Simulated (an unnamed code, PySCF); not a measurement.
# Timings for C6H9ClS: KT3, PBE0 and more

C6H9ClS (SMILES CC(=S)C1(Cl)CCC1) has 17 atoms, and is taken here as neutral and with spin multiplicity 1. An NMR calculation at the PBE0/pcSseg-1 level (195 basis functions) took 32 s in PySCF, on 1 thread of an Arm Neoverse V2.

Neighbour distances: C–Cl 1.79 Å, C–S 1.63 Å, C–C 1.49 to 1.55 Å, C–H 1.09 Å. NMR calculations, computed with PySCF 2.14.0 (with in-house routines). Settings: density fitting.

| Method | Basis | Mean C shielding (ppm) | Mean H shielding (ppm) | HOMO–LUMO gap (eV) | Wall time | Hardware | Notes |
| --- | --- | --- | --- | --- | --- | --- | --- |
| KT3 | pcSseg-1 (195 functions) | 105.4 | 28.89 | 2.29 | 1.8 min | 1 thread, Intel Xeon at 2.7 GHz |  |
| OLYP | def2-SVPD (246 functions) | 114.9 | 28.98 | 2.18 | 2.4 min | 1 thread, Intel Xeon at 2.7 GHz | also field gradients, a triplet excitation and fields on a grid |
| PBE0 | pcSseg-1 (195 functions) | 104.4 | 28.90 | 4.31 | 32 s | 1 thread, Arm Neoverse V2 | also field gradients and a triplet excitation |

No ratio to KT3/pcSseg-1 is drawn for PBE0/pcSseg-1, since the runs differ in hardware and settings.

Another geometry was used too. Neighbour distances: C–Cl 1.81 Å, C–S 1.62 Å, C–C 1.49 to 1.54 Å, C–H 1.09 Å. Single point, run with the unnamed code. Settings: def2-SVP (165 functions); no search from other starts. r²SCAN-D4 result: energy −1091.77258 hartree.

The r²SCAN-D4/def2-SVP run was launched with `dft run input.yaml --threads 4 --pin off --max-ram 7830MiB --events-out events.jsonl --progress --plain --runs-dir runs`.

Times are wall-clock times, each measured once on a host shared with other jobs, which makes it rough. The unnamed code was a development build of December 2026. Results belong to these settings; their convergence is not shown here.
